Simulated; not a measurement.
Timings for ZnAlSiH2SeF: LDA, CCSD(T) and more

ZnAlSiH2SeF (SMILES [F][Al]1[Zn][SiH2][Se]1) has 7 atoms, and is taken here as neutral and with spin multiplicity 1. A run at the CCSD(T)/def2-TZVPP level (255 basis functions) needed 5.6 min, on 4 threads of an Arm Neoverse V2. Every run below took under ten minutes.

Neighbour distances include: Si–Se 2.31 Å, Al–Se 2.38 Å, Zn–Si 2.40 Å, Zn–Al 2.45 Å. Single points, computed with an electronic-structure code. Hardware for each run: 4 threads of an Arm Neoverse V2.

Method     Basis                       Energy (hartree)  Correlation energy (hartree)  HOMO–LUMO gap (eV)  Dipole (D)  Wall time  Notes
LDA        def2-TZVPP (255 functions)  −4804.96854       –                             2.66                –           2.1 s
revPBE-D4  def2-TZVPP (255 functions)  −4813.67004       –                             2.73                –           3.4 s
B97M-V     def2-TZVPP (255 functions)  −4813.15197       –                             2.89                –           16 s
r²SCAN-D4  def2-TZVPP (255 functions)  −4814.00169       –                             3.04                3.20        9.5 s      also forces
HSE06-D4   def2-TZVPP (255 functions)  −4813.24665       –                             3.51                –           7.5 s
PBE0-D4    def2-TZVPP (255 functions)  −4813.26157       –                             4.24                –           7.0 s
ωB97X-V    def2-TZVPP (255 functions)  −4813.59654       –                             7.99                –           16 s
PBE-QIDH   def2-TZVPP (255 functions)  −4812.50046       –                             –                   –           12 s       29 frozen orbitals
MP2        def2-QZVPP (446 functions)  −4810.98867       −1.59114                      –                   –           35 s       29 frozen orbitals
RPA@PBE    def2-TZVPP (255 functions)  −4810.93981       −1.75269                      –                   –           9.0 s      29 frozen orbitals
CCSD(T)    def2-TZVPP (255 functions)  −4810.52045       −1.23107                      –                   –           5.6 min    29 frozen orbitals

At the same numerical settings on the same kind of machine, PBE-QIDH/def2-TZVPP took about 5.6 times as long as LDA/def2-TZVPP, RPA@PBE/def2-TZVPP about 4.4 times and CCSD(T)/def2-TZVPP about 160 times. No ratio to LDA/def2-TZVPP is drawn for r²SCAN-D4/def2-TZVPP or MP2/def2-QZVPP, since the runs differ in settings.

The CCSD(T)/def2-TZVPP run was launched with:
    dft run in.yaml --threads 4 --pin off --events-out ev --progress --plain --max-ram 10444MiB

Each time is the wall time of a single run on a host shared with other jobs, which makes it rough. The times of the program are those of a development build of December 2026. Unless noted, its times include a search for a lower state from other starts. Results belong to these settings; their convergence is not shown here.
